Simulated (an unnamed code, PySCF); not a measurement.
The cost of calculations on C3H9B2FO

C3H9B2FO (SMILES BOBCCCF) has 16 atoms, and is taken here as neutral and with spin multiplicity 1. A run at the CCSD(T)/def2-SVP level (143 basis functions) took 30 s in the unnamed code, on 4 threads of an Arm Neoverse V1.

Neighbour distances include: C–F 1.38 Å, B–O 1.34 Å, C–C 1.51 to 1.53 Å, B–C 1.57 Å. Single points, run with the unnamed code. Each one ran with 4 threads of an Arm Neoverse V1.

Method   Basis                       Energy (hartree)  Correlation energy (hartree)  Wall time  Notes
MP2      def2-TZVPP (343 functions)  −343.92371        −1.19540                      8.1 s      7 frozen orbitals
CCSD(T)  def2-SVP (143 functions)    −343.37990        −1.04911                      30 s       7 frozen orbitals

No ratio is drawn from the two times, since the runs differ in settings.

Another geometry was used too. Neighbour distances include: C–F 1.38 Å, B–O 1.30 Å, C–C 1.52 to 1.53 Å, B–C 1.60 Å. TDDFT calculation with polarisability, computed with PySCF 2.14.0 (with in-house routines). Settings: def2-SVPD (218 functions); density fitting; PBE0 (6 singlets and 2 triplets). Result: lowest singlet excitation 6.15 eV, HOMO–LUMO gap 7.73 eV.

Another geometry was used too. Neighbour distances include: C–F 1.38 Å, B–O 1.30 Å, C–C 1.52 to 1.53 Å, B–C 1.61 Å. Single point, run with the unnamed code. Settings: def2-SVP (143 functions); no search from other starts. r²SCAN-D4 took 1.8 s on 4 threads of an Arm Neoverse V1. Result: energy −344.10912 hartree.

The CCSD(T)/def2-SVP run was launched with:
    dft run input.yaml --threads 4 --pin off --max-ram 7830MiB --events-out events.jsonl --progress --plain --runs-dir runs

Each time is the wall time of a single run on a host shared with other jobs, which makes it rough. The times of the unnamed code are those of a development build of December 2026. Unless noted, its times include a search for a lower state from other starts. The results hold for the settings shown, and need not be converged.
